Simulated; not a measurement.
# LiTa24O60 at 2 levels of theory: results, times and hardware

The system is a supercell of composition LiTa24O60 with a charge of −1 per cell. A run at the r²SCAN level (85 atoms, 1×1×1 k mesh) finished in 58 s, on 8 threads of an Arm Neoverse V2. Every run below took under a minute.

Cell: 85 atoms, edges of 13.272, 13.272 and 10.709 Å, angles of 90°, 90° and 50.9°, 17.22 Å³ per atom. Single points with forces, computed with an electronic-structure code. Settings: a 1×1×1 k mesh; spin-polarised; total moment held. Each one ran with 8 threads of an Arm Neoverse V2.

| Method | Basis | Gap (eV) | Largest force (eV/Å) | Net moment (μB) | Wall time | Notes |
| --- | --- | --- | --- | --- | --- | --- |
| PBEsol | PAW (an earlier set), 420 eV | 0.11 | 0.028 | 2.00 | 13 s | started from an earlier run |
| r²SCAN | PAW (an earlier set), 500 eV | 0.16 | 0.134 | 2.00 | 58 s |  |

No ratio is drawn from the two times, since the runs differ in settings.

The r²SCAN run was launched with `dft run input.yaml --threads 8 --pin off --max-ram 19783MiB --backend cpu --events-out ev --progress --plain --runs-dir out`.

Times are wall-clock times, each measured once on a host shared with other jobs, which makes it rough. The program was a development build of December 2026, and later builds may differ in speed. With spin, its times can include a search for a lower state. Gaps lie between the cell's highest filled and lowest empty level on the k mesh. Results belong to these settings; their convergence is not shown here.
